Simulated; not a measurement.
# C6H4F2: results and run times by method

C6H4F2 has 12 atoms, and is taken here with a charge of +1 and with spin multiplicity 2. A run at the CCSD(T)/def2-TZVPP level (304 basis functions) needed 26 s, on one NVIDIA H100 GPU and 2 threads of an AMD EPYC 7R13 (Zen 3).

Neighbour distances: C–F 1.34 Å, C–C 1.38 to 1.39 Å, C–H 1.08 Å. Single points, computed with an electronic-structure code. Settings: unrestricted. Each one ran with one NVIDIA H100 GPU and 2 threads of an AMD EPYC 7R13 (Zen 3).

| Method | Basis | Energy (hartree) | Correlation energy (hartree) | Wall time | Notes |
| --- | --- | --- | --- | --- | --- |
| PBE-D4 | def2-TZVPP (304 functions) | −430.09567 | – | 4.2 s |  |
| r²SCAN-D4 | def2-TZVPP (304 functions) | −430.35423 | – | 5.5 s |  |
| B3LYP-D4 | def2-TZVPP (304 functions) | −430.58098 | – | 3.0 s |  |
| PBE0-D4 | def2-TZVPP (304 functions) | −430.10401 | – | 3.0 s |  |
| ωB97M-V | def2-TZVPP (304 functions) | −430.42610 | – | 6.5 s |  |
| B2PLYP | def2-TZVPP (304 functions) | −430.25105 | – | 4.1 s | 8 frozen orbitals |
| MP2 | def2-QZVPP (576 functions) | −429.76635 | −1.47412 | 11 s | 8 frozen orbitals |
| CCSD(T) | def2-TZVPP (304 functions) | −429.74000 | −1.46568 | 26 s | 8 frozen orbitals |

No ratio to PBE-D4/def2-TZVPP is drawn for the higher levels, because of different settings or searches for a lower state.

The CCSD(T)/def2-TZVPP run was launched with `dft run in.yaml --threads 2 --pin off --events-out ev --progress --plain --max-ram 22528MiB --backend cuda --devices 0, --max-vram 18GiB`.

Times are wall-clock times, each measured once on a shared host, where other jobs can slow it. Other jobs may have used the GPU too. The program was a development build of December 2026, and later builds may differ in speed. Unless noted, its times include a search for a lower state from other starts. The results hold for the settings shown, and need not be converged.
